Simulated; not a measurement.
The cost of calculations on C2H4AlFS

C2H4AlFS has 9 atoms, and is taken here as neutral and with spin multiplicity 1. A run at the CCSD(T)/def2-TZVPP level (233 basis functions) took 88 s, on 4 threads of an Arm Neoverse V1. Every run below took under five minutes.

Neighbour distances include: Al–F 1.95 Å, C–S 1.62 Å, Al–C 1.99 Å, C–F 1.49 Å. Single points, run with an electronic-structure code. Each run used 4 threads of an Arm Neoverse V1.

Method     Basis                       Energy (hartree)  Correlation energy (hartree)  HOMO–LUMO gap (eV)  Dipole (D)  Wall time  Notes
PBE-D4     def2-TZVPP (233 functions)  −818.62719        –                             2.30                2.89        2.4 s      also forces
r²SCAN-D4  def2-TZVPP (233 functions)  −818.98646        –                             2.64                3.07        4.6 s      also forces
PBE0-D4    def2-TZVPP (233 functions)  −818.68344        –                             4.40                –           2.7 s
ωB97M-V    def2-TZVPP (233 functions)  −819.02610        –                             8.70                2.93        12 s       also forces
ωB97X-V    def2-TZVPP (233 functions)  −818.96608        –                             8.92                –           7.5 s
B2PLYP     def2-TZVPP (233 functions)  −818.75796        –                             –                   –           5.5 s      13 frozen orbitals
MP2        def2-QZVPP (431 functions)  −817.90622        −0.89157                      –                   –           19 s       13 frozen orbitals
CCSD(T)    def2-TZVPP (233 functions)  −817.89122        −0.90326                      –                   –           88 s       13 frozen orbitals

On like hardware and at like settings, r²SCAN-D4/def2-TZVPP took about 1.9 times as long as PBE-D4/def2-TZVPP, and ωB97M-V/def2-TZVPP about 4.8 times. No ratio to PBE-D4/def2-TZVPP is drawn for the other higher levels, since the runs differ in settings.

The CCSD(T)/def2-TZVPP run was launched with:
    dft run in.yaml --threads 4 --pin off --events-out ev --progress --plain --max-ram 10444MiB

Times are wall-clock times, each measured once on a shared host, where other jobs can slow it. The times of the program are those of a development build of December 2026. Unless noted, its times include a search for a lower state from other starts. Results belong to these settings; their convergence is not shown here.
